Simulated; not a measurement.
C3HBr at 6 levels of theory: results, times and hardware

C3HBr has 5 atoms, and is taken here as neutral and with spin multiplicity 1. A run at the CCSD(T)/def2-TZVPP level (155 basis functions) finished in 28 s, on 2 threads of an Intel Xeon Platinum 8259CL (Cascade Lake). Every run below took under a minute.

Neighbour distances: C–Br 1.86 Å, C–C 1.28 to 1.32 Å, C–H 1.09 Å. Single points, computed with an electronic-structure code. Settings: def2-TZVPP (155 functions). Hardware for each run: 2 threads of an Intel Xeon Platinum 8259CL (Cascade Lake).

Method     Energy (hartree)  Correlation energy (hartree)  HOMO–LUMO gap (eV)  Wall time  Notes
PBE-D4     −2688.40786       –                             –                   1.4 s
r²SCAN-D4  −2688.84953       –                             –                   2.8 s
B3LYP-D4   −2688.97322       –                             –                   2.2 s
PBE0-D4    −2688.49244       –                             4.11                2.1 s
ωB97M-V    −2688.74891       –                             –                   7.0 s
CCSD(T)    −2687.22697       −0.76074                      –                   28 s       12 frozen orbitals

On like hardware and at like settings, r²SCAN-D4 took about 1.9 times as long as PBE-D4, ωB97M-V about 4.8 times and CCSD(T) about 19 times.

The CCSD(T) run was launched with:
    dft run in.yaml --threads 2 --pin off --events-out ev --progress --plain --max-ram 4352MiB

Times are wall-clock times, each measured once on a shared host, where other jobs can slow it. The times of the program are those of a development build of December 2026. Unless noted, its times include a search for a lower state from other starts. Results belong to these settings; their convergence is not shown here.
